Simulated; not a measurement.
# Ge5Si3O16 at 2 levels of theory: results, times and hardware

The system is a periodic cell of composition Ge5Si3O16. A run at the HSE06 level (72 atoms, 1×1×1 shifted k mesh) needed 41 s, on one NVIDIA H100 GPU and 2 threads of an AMD EPYC 7R13 (Zen 3). Every run below took under a minute.

Cell: 72 atoms, space group P1, edges of 9.945, 9.929 and 11.159 Å, angles of 90°, 90° and 120°, 13.25 Å³ per atom. Single point with forces, populations and analysis of states, run with an electronic-structure code. Settings: plane waves to 420 eV with PAW; a 1×1×1 shifted k mesh; no spin polarisation; symmetry off. HSE06 took 41 s on one NVIDIA H100 GPU and 2 threads of an AMD EPYC 7R13 (Zen 3). Result: gap 6.73 eV, largest force 0.430 eV/Å.

Starting cell: 72 atoms, space group P1, edges of 9.951, 9.951 and 11.191 Å, angles of 90°, 90° and 120°, 13.33 Å³ per atom. Relaxation of the atoms and part of the cell, run with an electronic-structure code. Further output: populations. Settings: plane waves to 420 eV with PAW; a 1×1×1 shifted k mesh; no spin polarisation; symmetry off. PBEsol took 16 s on one NVIDIA H100 GPU and 2 threads of an AMD EPYC 7R13 (Zen 3). Result: relaxed volume 13.25 Å³/atom, gap 4.70 eV.

The HSE06 run was launched with `dft run in.yaml --threads 2 --pin off --max-ram 20900MiB --runs-dir r --events-out ev --progress --plain --backend cuda --devices 0, --max-vram 18GiB`.

Times are wall-clock times, each measured once on a shared host, where other jobs can slow it. Other jobs may have used the GPU too. The program was a development build of December 2026, and later builds may differ in speed. Gaps are read on the k mesh, which can miss the band edges. The 1×1×1 mesh is coarse, and a denser one would cost more. The results hold for the settings shown, and need not be converged.
